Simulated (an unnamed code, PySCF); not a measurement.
CH3AlCl at 10 levels of theory: results, times and hardware

CH3AlCl has 6 atoms, and is taken here as neutral and with spin multiplicity 2. A run at the CCSD(T)/def2-TZVPP level (157 basis functions) took 39 s in the unnamed code, on 2 threads of an Arm Neoverse V2.

Neighbour distances: Al–Cl 2.12 Å, Al–C 1.96 Å, C–H 1.09 Å. Single points, run with the unnamed code. Settings: def2-TZVPP (157 functions); unrestricted. Hardware for each run: 2 threads of an Arm Neoverse V2.

Method     Energy (hartree)  Correlation energy (hartree)  Wall time  Notes
PBE-D4     −742.23447        –                             2.0 s
r²SCAN-D4  −742.53406        –                             4.8 s
B3LYP-D4   −742.66161        –                             2.5 s
PBE0-D4    −742.30175        –                             2.6 s
ωB97M-V    −742.54547        –                             9.0 s
CCSD(T)    −741.59566        −0.47662                      39 s       11 frozen orbitals

No ratio to PBE-D4 is drawn for the higher levels, because of different settings or searches for a lower state.

Another geometry was used too. Neighbour distances: Al–Cl 2.13 Å, Al–C 1.97 Å, C–H 1.10 Å. Single points, computed with PySCF 2.14.0 (with in-house routines). Settings: def2-TZVP (123 functions); unrestricted; density fitting. Each one ran with 1 thread of an Arm Neoverse V2.

Method         Energy (hartree)  Dipole (D)
BP86-D3(BJ)    −742.68430        1.92
r²SCAN-D3(BJ)  −742.53272        1.93
HF             −741.11731        2.07
B3LYP-D3(BJ)   −742.66117        1.97

The CCSD(T)/def2-TZVPP run was launched with:
    dft run in.yaml --threads 2 --pin off --events-out ev --progress --plain --max-ram 4352MiB

Each time is the wall time of a single run on a host shared with other jobs, which makes it rough. The times of the unnamed code are those of a development build of December 2026. Unless noted, its times include a search for a lower state from other starts. Results belong to these settings; their convergence is not shown here.
